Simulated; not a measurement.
# The cost of calculations on ZnSi47C48H

The system is a supercell of composition ZnSi47C48H with a charge of +1 per cell. A run at the HSE06 level (97 atoms, 1×1×1 shifted k mesh) needed 10 min, on 8 threads of an Intel Xeon Platinum 8259CL (Cascade Lake), building on an earlier run.

Cell: 97 atoms, edges of 10.718, 10.718 and 10.129 Å, angles of 90°, 90° and 120°, 10.39 Å³ per atom. Single points with forces, run with an electronic-structure code. Settings: spin-polarised; total moment held. Each one ran with 8 threads of an Intel Xeon Platinum 8259CL (Cascade Lake).

| Method | Basis | k mesh | Gap (eV) | Largest force (eV/Å) | Net moment (μB) | Wall time | Notes |
| --- | --- | --- | --- | --- | --- | --- | --- |
| PBE | PAW (an earlier set), 420 eV | 2×2×2 shifted | 0.15 | 0.071 | 2.00 | 2.0 min | started from an earlier run; also populations, field gradients and analysis of states |
| r²SCAN | PAW (an earlier set), 500 eV | 1×1×1 shifted | 0.36 | 0.430 | 2.00 | 61 s |  |
| HSE06 | PAW (an earlier set), 420 eV | 1×1×1 shifted | – | 0.349 | – | 10 min | started from an earlier run; also populations, field gradients and analysis of states |

No ratio to PBE is drawn for r²SCAN or HSE06, since the runs differ in settings. At one k point in this cell, the results of HSE06 may be off.

The HSE06 run was launched with `dft run input.yaml --threads 8 --pin off --max-ram 19783MiB --backend cpu --events-out ev --progress --plain --runs-dir out`.

Each time is the wall time of a single run on a shared host, where other jobs can slow it. The program was a development build of December 2026, and later builds may differ in speed. With spin, its times can include a search for a lower state. Gaps lie between the cell's highest filled and lowest empty level on the k mesh. Results belong to these settings; their convergence is not shown here.
